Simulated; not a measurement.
# GaSiH4O2Br: results and run times by method

GaSiH4O2Br has 9 atoms, and is taken here with a charge of +1 and with spin multiplicity 2. A run at the CCSD(T)/def2-TZVPP level (256 basis functions) finished in 23 s, on one NVIDIA H100 GPU and 2 threads of an AMD EPYC 7R13 (Zen 3). Every run below took under five minutes.

Neighbour distances include: Ga–Br 2.26 Å, Ga–O 1.77 Å, Si–O 1.64 Å, Si–H 1.49 Å. Single points, run with an electronic-structure code. Settings: unrestricted.

| Method | Basis | Energy (hartree) | Correlation energy (hartree) | Wall time | Hardware | Notes |
| --- | --- | --- | --- | --- | --- | --- |
| PBE-D4 | def2-TZVPP (256 functions) | −4940.23814 | – | 52 s | 2 threads, AMD EPYC 7R13 (Zen 3) |  |
| r²SCAN-D4 | def2-TZVPP (256 functions) | −4941.09617 | – | 1.9 min | 2 threads, AMD EPYC 7R13 (Zen 3) |  |
| B3LYP-D4 | def2-TZVPP (256 functions) | −4941.32007 | – | 2.1 min | 2 threads, AMD EPYC 7R13 (Zen 3) |  |
| PBE0-D4 | def2-TZVPP (256 functions) | −4940.37266 | – | 2.1 min | 2 threads, AMD EPYC 7R13 (Zen 3) |  |
| ωB97M-V | def2-TZVPP (256 functions) | −4940.87019 | – | 3.8 min | 2 threads, AMD EPYC 7R13 (Zen 3) |  |
| B2PLYP | def2-TZVPP (256 functions) | −4940.23638 | – | 2.3 min | 2 threads, AMD EPYC 7R13 (Zen 3) | 25 frozen orbitals |
| MP2 | def2-QZVPP (482 functions) | −4938.30349 | −1.66505 | 19 s | 1 × NVIDIA H100 + 2 threads, AMD EPYC 7R13 (Zen 3) | 25 frozen orbitals |
| CCSD(T) | def2-TZVPP (256 functions) | −4937.65174 | −1.12110 | 23 s | 1 × NVIDIA H100 + 2 threads, AMD EPYC 7R13 (Zen 3) | 25 frozen orbitals |

No ratio to PBE-D4/def2-TZVPP is drawn for the higher levels, because of different hardware or settings or searches for a lower state.

The CCSD(T)/def2-TZVPP run was launched with `dft run in.yaml --threads 2 --pin off --events-out ev --progress --plain --max-ram 20480MiB --backend cuda --devices 0, --max-vram 18GiB`.

Times are wall-clock times, each measured once on a shared host, where other jobs can slow it. Other jobs may have used the GPU too. The times of the program are those of a development build of December 2026. Unless noted, its times include a search for a lower state from other starts. Results belong to these settings; their convergence is not shown here.
